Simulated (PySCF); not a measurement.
# What BP86 and PBE0 cost for GdN4H8

GdN4H8 has 13 atoms, and is taken here with a charge of −1 and with spin multiplicity 1. A run at the PBE0 level (129 basis functions) finished in 9.6 s in PySCF, on 2 threads of an Arm Neoverse V2, building on an earlier run.

Neighbour distances: Gd–N 2.29 Å, N–H 1.03 Å. Single points with forces, computed with PySCF 2.14.0. Settings: Gd lcecp-1-SVP with ECP53, N def2-SVP, H def2-SVP (129 functions); density fitting; 7 f electrons in the core, outside the multiplicity; started from an earlier run. Each one ran with 2 threads of an Arm Neoverse V2.

| Method | Energy (hartree) | HOMO–LUMO gap (eV) | Wall time |
| --- | --- | --- | --- |
| BP86 | −259.77152 | 3.24 | 9.2 s |
| r²SCAN | −259.58638 | 3.84 | 17 s |
| PBE0 | −259.43083 | 5.04 | 9.6 s |
| TPSSh | −259.69901 | 4.09 | 17 s |

No ratio to BP86 is drawn for r²SCAN, PBE0 or TPSSh, because of a start from an earlier run. The highest filled level lies above zero in at least one run, where the extra charge is then held only by the finite basis.

The PBE0 run was launched with `OMP_NUM_THREADS=2 python run.py`.

Times are wall-clock times, each measured once on a shared host, where other jobs can slow it. Results belong to these settings; their convergence is not shown here.
